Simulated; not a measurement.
# What PBE and B3LYP cost for AlSiH5O2

AlSiH5O2 has 9 atoms, and is taken here as neutral and with spin multiplicity 1. A geometry optimisation at the B3LYP/6-31G* level (78 basis functions) took 2.7 min, on 1 thread of an Arm Neoverse N1. Every run below took under five minutes.

Neighbour distances at the start: Si–O 1.65 Å, Al–O 1.73 Å, Si–H 1.49 Å, O–H 0.97 to 0.99 Å. No bond of normal length joins AlSiH3O and H2O, which come within 2.77 Å. Geometry optimisation, computed with an electronic-structure code. Settings: 6-31G* (78 functions). B3LYP took 2.7 min on 1 thread of an Arm Neoverse N1. Result: energy −685.45817 hartree, dipole 3.30 D.

Neighbour distances at the start: Si–O 1.67 Å, Al–O 1.74 Å, Si–H 1.51 Å, O–H 0.98 to 0.99 Å. No bond of normal length joins AlSiH3O and H2O, which come within 2.76 Å. Geometry optimisation, computed with an electronic-structure code. Settings: def2-SVP (89 functions). PBE took 34 s on 2 threads of an Arm Neoverse V2. Result: energy −684.71233 hartree, dipole 3.10 D.

The B3LYP/6-31G* run was launched with `dft run input.yaml --threads 1 --pin off --max-ram 2048MiB --backend cpu --events-out ev --progress --plain --runs-dir out`.

Times are wall-clock times, each measured once on a shared host, where other jobs can slow it. The times of the program are those of a development build of December 2026. Unless noted, its times include a search for a lower state from other starts. The results hold for the settings shown, and need not be converged.
